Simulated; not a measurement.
What r²SCAN and PBE0 cost for CH6OSi

CH6OSi (SMILES C[SiH2]O) has 9 atoms, and is taken here as neutral and with spin multiplicity 3, which need not be its ground state. A run at the PBE0/def2-TZVPD level (174 basis functions) needed 17 s, on 2 threads of an Intel Xeon at 2.5 GHz (Skylake/Cascade Lake).

Neighbour distances include: Si–O 1.66 Å, Si–C 1.87 Å, Si–H 1.48 to 1.49 Å, O–H 0.96 Å. Single point, computed with an electronic-structure code. Settings: def2-TZVPD (174 functions); unrestricted. PBE0 took 17 s on 2 threads of an Intel Xeon at 2.5 GHz (Skylake/Cascade Lake). Result: energy −406.03894 hartree.

Another geometry was used too. Neighbour distances include: Si–O 1.63 Å, Si–C 1.90 Å, Si–H 1.46 to 1.47 Å, O–H 0.95 Å. Single point, computed with an electronic-structure code. Settings: def2-SVP (76 functions); unrestricted; no search from other starts. r²SCAN-D4 took 3.9 s on 2 threads of an Intel Xeon at 2.5 GHz (Skylake/Cascade Lake). Result: energy −405.93645 hartree.

The PBE0/def2-TZVPD run was launched with:
    dft run input.yaml --threads 2 --pin off --max-ram 4350MiB --events-out events.jsonl --progress --plain --runs-dir runs

Each time is the wall time of a single run on a host shared with other jobs, which makes it rough. The times of the program are those of a development build of December 2026. Unless noted, its times include a search for a lower state from other starts. Results belong to these settings; their convergence is not shown here.
